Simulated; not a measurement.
# C3H6BeLi at 2 levels of theory: results, times and hardware

C3H6BeLi has 11 atoms, and is taken here as neutral and with spin multiplicity 2. A run at the r²SCAN-D4/def2-SVP level (90 basis functions) took 3.9 s, on 2 threads of an Arm Neoverse V1. Every run below took under ten seconds.

Neighbour distances include: C–C 1.24 to 1.34 Å, Be–C 1.93 Å, Li–C 2.19 to 2.41 Å, Li–Be 2.46 Å. Single points, run with an electronic-structure code. Settings: unrestricted. Each run used 2 threads of an Arm Neoverse V1.

| Method | Basis | Energy (hartree) | Wall time | Notes |
| --- | --- | --- | --- | --- |
| r²SCAN-D4 | def2-SVP (90 functions) | −139.78331 | 3.9 s | no search from other starts |
| HF | STO-3G (31 functions) | −137.25707 | 0.18 s |  |

No cost ratio is given, since the runs differ in settings. ⟨S²⟩ of the unrestricted determinant reaches 1.01, against 0.75 for a pure spin state.

The r²SCAN-D4/def2-SVP run was launched with `dft run input.yaml --threads 2 --pin off --max-ram 4350MiB --events-out events.jsonl --progress --plain --runs-dir runs`.

Each time is the wall time of a single run on a host shared with other jobs, which makes it rough. The program was a development build of December 2026, and later builds may differ in speed. Unless noted, its times include a search for a lower state from other starts. Results belong to these settings; their convergence is not shown here.
